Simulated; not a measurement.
# C2H3AlN: results and run times by method

C2H3AlN (SMILES N=C=[C][AlH2]) has 7 atoms, and is taken here as neutral and with spin multiplicity 2. A run at the r²SCAN-D4/def2-SVP level (75 basis functions) finished in 3.9 s, on 1 thread of an Arm Neoverse V2.

Neighbour distances include: Al–C 1.93 Å, C–N 1.23 Å, C–C 1.27 Å, Al–H 1.55 Å. Single points, run with an electronic-structure code. Settings: unrestricted. Each run used 1 thread of an Arm Neoverse V2.

| Method | Basis | Energy (hartree) | Wall time | Notes |
| --- | --- | --- | --- | --- |
| r²SCAN-D4 | def2-SVP (75 functions) | −374.80420 | 3.9 s | no search from other starts |
| HF | STO-3G (27 functions) | −369.18816 | 0.22 s |  |

No ratio is drawn from the two times, since the runs differ in settings. ⟨S²⟩ of the unrestricted determinant reaches 1.16, against 0.75 for a pure spin state.

The r²SCAN-D4/def2-SVP run was launched with `dft run input.yaml --threads 1 --pin off --max-ram 2610MiB --events-out events.jsonl --progress --plain --runs-dir runs`.

Each time is the wall time of a single run on a shared host, where other jobs can slow it. The program was a development build of December 2026, and later builds may differ in speed. Unless noted, its times include a search for a lower state from other starts. The results hold for the settings shown, and need not be converged.
